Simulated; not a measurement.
# Timings for C6Cl4O2: PBE, B2PLYP and more

C6Cl4O2 has 12 atoms, and is taken here with a charge of −1 and with spin multiplicity 2. A run at the B2PLYP/def2-TZVPPD level finished in 3.5 min, on 8 threads of an AMD EPYC (Zen 3). Every run below took under five minutes.

Neighbour distances: C–Cl 1.72 Å, C–O 1.24 Å, C–C 1.37 to 1.45 Å. Single points, run with an electronic-structure code. Settings: def2-TZVPPD; unrestricted. Each one ran with 8 threads of an AMD EPYC (Zen 3).

| Method | Energy (hartree) | Wall time | Notes |
| --- | --- | --- | --- |
| LDA | −2211.14381 | 3.0 min |  |
| PBE-D4 | −2219.01855 | 2.4 min |  |
| r²SCAN-D4 | −2219.85390 | 1.9 min |  |
| B3LYP-D4 | −2220.23857 | 2.9 min |  |
| PBE0-D4 | −2219.14992 | 2.5 min |  |
| ωB97M-V | −2219.96917 | 4.5 min |  |
| B2PLYP | −2219.35233 | 3.5 min | 28 frozen orbitals |

No ratio to PBE-D4 is drawn for the higher levels, because of searches for a lower state.

The B2PLYP run was launched with `dft run input.yaml --threads 8 --pin off --max-ram 22528MiB --backend cpu --events-out ev --progress --plain --runs-dir out`.

Each time is the wall time of a single run on a host shared with other jobs, which makes it rough. The program was a development build of December 2026, and later builds may differ in speed. Unless noted, its times include a search for a lower state from other starts. The results hold for the settings shown, and need not be converged.
